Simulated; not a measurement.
# Timings for C2H5N3: LDA, CCSD(T) and more

C2H5N3 (SMILES N=CN=CN) has 10 atoms, and is taken here as neutral and with spin multiplicity 1. A run at the CCSD(T)/def2-TZVPP level (225 basis functions) finished in 98 s, on 2 threads of an Intel Xeon Platinum 8488C (Sapphire Rapids). Every run below took under five minutes.

Neighbour distances: C–N 1.26 to 1.39 Å, N–H 1.00 to 1.02 Å, C–H 1.10 Å. Single points, run with an electronic-structure code. Hardware for each run: 2 threads of an Intel Xeon Platinum 8488C (Sapphire Rapids).

| Method | Basis | Energy (hartree) | Correlation energy (hartree) | HOMO–LUMO gap (eV) | Dipole (D) | Wall time | Notes |
| --- | --- | --- | --- | --- | --- | --- | --- |
| LDA | def2-TZVPP (225 functions) | −241.50673 | – | 4.24 | – | 1.2 s |  |
| revPBE-D4 | def2-TZVPP (225 functions) | −243.51505 | – | 4.43 | – | 1.9 s |  |
| B97M-V | def2-TZVPP (225 functions) | −243.53229 | – | 4.92 | – | 6.5 s |  |
| r²SCAN-D4 | def2-TZVPP (225 functions) | −243.42309 | – | 4.79 | 5.95 | 3.7 s | also forces |
| HSE06-D4 | def2-TZVPP (225 functions) | −243.26697 | – | 5.76 | – | 2.7 s |  |
| PBE0-D4 | def2-TZVPP (225 functions) | −243.27979 | – | 6.53 | – | 2.3 s |  |
| r²SCAN0-D4 | def2-TZVPP (225 functions) | −243.38635 | – | 6.79 | – | 3.6 s |  |
| PBE-QIDH | def2-TZVPP (225 functions) | −243.23173 | – | – | – | 5.5 s | 5 frozen orbitals |
| MP2 | def2-QZVPP (435 functions) | −243.07483 | −0.98960 | – | – | 21 s | 5 frozen orbitals |
| RPA@PBE | def2-TZVPP (225 functions) | −243.48128 | −1.46278 | – | – | 8.5 s | 5 frozen orbitals |
| CCSD(T) | def2-TZVPP (225 functions) | −243.06600 | −0.99189 | – | – | 98 s | 5 frozen orbitals |

On like hardware and at like settings, PBE-QIDH/def2-TZVPP took about 4.6 times as long as LDA/def2-TZVPP, RPA@PBE/def2-TZVPP about 7.1 times and CCSD(T)/def2-TZVPP about 82 times. No ratio to LDA/def2-TZVPP is drawn for r²SCAN-D4/def2-TZVPP or MP2/def2-QZVPP, since the runs differ in settings.

The CCSD(T)/def2-TZVPP run was launched with `dft run in.yaml --threads 2 --pin off --events-out ev --progress --plain --max-ram 4352MiB`.

Times are wall-clock times, each measured once on a host shared with other jobs, which makes it rough. The program was a development build of December 2026, and later builds may differ in speed. Unless noted, its times include a search for a lower state from other starts. The results hold for the settings shown, and need not be converged.
